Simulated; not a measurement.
# Timings for C3H4AlGa: HF and r²SCAN

C3H4AlGa has 9 atoms, and is taken here as neutral and with spin multiplicity 1. A run at the r²SCAN-D4/def2-SVP level (112 basis functions) took 7.8 s, on 2 threads of an Intel Xeon at 2.5 GHz (Skylake/Cascade Lake). Every run below took under a minute.

Neighbour distances include: Ga–C 2.10 Å, Al–C 2.08 to 2.38 Å, C–C 1.26 to 1.44 Å, Al–H 1.54 Å. Single points, run with an electronic-structure code. Hardware for each run: 2 threads of an Intel Xeon at 2.5 GHz (Skylake/Cascade Lake).

| Method | Basis | Energy (hartree) | Wall time | Notes |
| --- | --- | --- | --- | --- |
| r²SCAN-D4 | def2-SVP (112 functions) | −2283.41780 | 7.8 s | no search from other starts |
| HF | STO-3G (46 functions) | −2254.27912 | 16 s |  |

No cost ratio is given, since the runs differ in settings. A busy host probably lengthened the run of HF/STO-3G.

The r²SCAN-D4/def2-SVP run was launched with `dft run input.yaml --threads 2 --pin off --max-ram 4350MiB --events-out events.jsonl --progress --plain --runs-dir runs`.

Times are wall-clock times, each measured once on a host shared with other jobs, which makes it rough. The program was a development build of December 2026, and later builds may differ in speed. Unless noted, its times include a search for a lower state from other starts. The results hold for the settings shown, and need not be converged.
